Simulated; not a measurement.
CH7AlS2Si at 2 levels of theory: results, times and hardware

CH7AlS2Si (SMILES CS[SiH2][S][AlH2]) has 12 atoms, and is taken here as neutral and with spin multiplicity 1. A geometry optimisation at the CAM-B3LYP-D4/STO-3G level (48 basis functions) took 1.8 min, on 1 thread of an Arm Neoverse V1.

Neighbour distances at the start include: Si–S 2.09 to 2.15 Å, Al–S 2.24 Å, C–S 1.80 Å, Si–H 1.48 to 1.50 Å. Geometry optimisations, computed with an electronic-structure code.

Method        Basis                     Energy (hartree)  Dipole (D)  Wall time  Hardware                      Notes
PBE-D4        def2-SVP (121 functions)  −1369.58385       3.35        30 s       4 threads, virtual AMD Turin
CAM-B3LYP-D4  STO-3G (48 functions)     −1355.04094       0.46        1.8 min    1 thread, Arm Neoverse V1     unrestricted

No ratio is drawn from the two times, since the runs differ in hardware and settings.

The CAM-B3LYP-D4/STO-3G run was launched with:
    dft run input.yaml --threads 1 --pin off --max-ram 2048MiB --backend cpu --events-out ev --progress --plain --runs-dir out

Each time is the wall time of a single run on a shared host, where other jobs can slow it. The program was a development build of December 2026, and later builds may differ in speed. Unless noted, its times include a search for a lower state from other starts. The results hold for the settings shown, and need not be converged.
